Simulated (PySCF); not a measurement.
How long does BHandHLYP take for C12H10O2S?

C12H10O2S (SMILES Oc1ccc(Sc2ccc(O)cc2)cc1) has 25 atoms, and is taken here as neutral and with spin multiplicity 1. An NMR calculation at the BHandHLYP/pcSseg-1 level (312 basis functions) finished in 30 s in PySCF, on 1 thread of an Arm Neoverse V2.

Neighbour distances include: C–S 1.78 Å, C–O 1.36 Å, C–C 1.38 to 1.39 Å, O–H 0.96 to 0.97 Å. NMR calculations, run with PySCF 2.14.0 (with in-house routines). Settings: pcSseg-1 (312 functions); density fitting.

Method     Mean C shielding (ppm)  Mean H shielding (ppm)  HOMO–LUMO gap (eV)  Wall time  Hardware
BHandHLYP  47.4                    25.32                   6.90                30 s       1 thread, Arm Neoverse V2
WP04       38.1                    25.68                   4.28                63 s       1 thread, Arm Neoverse N1

No cost ratio is given, since the runs differ in hardware.

Times are wall-clock times, each measured once on a host shared with other jobs, which makes it rough. Results belong to these settings; their convergence is not shown here.
